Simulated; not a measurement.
# CH8Ge2OSi at 3 levels of theory: results, times and hardware

CH8Ge2OSi (SMILES O=[CH][GeH]([SiH3])[GeH3]) has 13 atoms, and is taken here as neutral and with spin multiplicity 1. A run at the CCSD(T)/def2-SVP level (150 basis functions) took 99 s, on 2 threads of an Intel Xeon at 2.5 GHz (Skylake/Cascade Lake). Every run below took under five minutes.

Neighbour distances include: Ge–Ge 2.46 Å, Ge–Si 2.40 Å, Ge–C 2.03 Å, C–O 1.20 Å. Single points, run with an electronic-structure code. Each one ran with 2 threads of an Intel Xeon at 2.5 GHz (Skylake/Cascade Lake).
- MP2 (def2-TZVPP, 312 functions; 25 frozen orbitals): 38 s; energy −4558.12773 hartree, correlation energy −1.03550 hartree
- CCSD(T) (def2-SVP, 150 functions; 25 frozen orbitals): 99 s; energy −4557.27745 hartree, correlation energy −0.95469 hartree

No cost ratio is given, since the runs differ in settings.

Another geometry was used too. Neighbour distances include: Ge–Ge 2.41 Å, Ge–Si 2.37 Å, Ge–C 1.99 Å, C–O 1.20 Å. Single point, computed with an electronic-structure code. Settings: def2-SVP (150 functions); no search from other starts. r²SCAN-D4 took 5.7 s on 2 threads of an Intel Xeon at 2.5 GHz (Skylake/Cascade Lake). Result: energy −4560.81269 hartree, HOMO–LUMO gap 3.37 eV.

The CCSD(T)/def2-SVP run was launched with `dft run input.yaml --threads 2 --pin off --max-ram 5220MiB --events-out events.jsonl --progress --plain --runs-dir runs`.

Times are wall-clock times, each measured once on a host shared with other jobs, which makes it rough. The times of the program are those of a development build of December 2026. Unless noted, its times include a search for a lower state from other starts. The results hold for the settings shown, and need not be converged.
